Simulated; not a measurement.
# The cost of calculations on W17S37

The system is a supercell of composition W17S37 with a charge of +2 per cell. A run at the HSE06 level (54 atoms, 1×1×1 shifted k mesh) took 11 min, on 8 threads of an Arm Neoverse V1, building on an earlier run.

Cell: 54 atoms, edges of 9.381, 9.381 and 12.165 Å, angles of 90°, 90° and 120°, 17.17 Å³ per atom. Single points with forces, computed with an electronic-structure code. Settings: a 1×1×1 shifted k mesh; spin-polarised; total moment held. Hardware for each run: 8 threads of an Arm Neoverse V1.

| Method | Basis | Gap (eV) | Largest force (eV/Å) | Net moment (μB) | Wall time | Notes |
| --- | --- | --- | --- | --- | --- | --- |
| PBE | PAW (an earlier set), 550 eV | 0.04 | 0.013 | 2.00 | 43 s |  |
| r²SCAN | PAW (an earlier set), 500 eV | 0.08 | 0.333 | 2.00 | 86 s |  |
| HSE06 | PAW (an earlier set), 420 eV | – | 0.574 | – | 11 min | started from an earlier run; also populations, field gradients and analysis of states |

No ratio to PBE is drawn for r²SCAN or HSE06, since the runs differ in settings. At one k point in this cell, the results of HSE06 may be off.

The HSE06 run was launched with `dft run input.yaml --threads 8 --pin off --max-ram 18841MiB --backend cpu --events-out ev --progress --plain --runs-dir out`.

Each time is the wall time of a single run on a shared host, where other jobs can slow it. The times of the program are those of a development build of December 2026. With spin, its times can include a search for a lower state. Gaps lie between the cell's highest filled and lowest empty level on the k mesh. The 1×1×1 mesh is coarse, and a denser one would cost more. The results hold for the settings shown, and need not be converged.
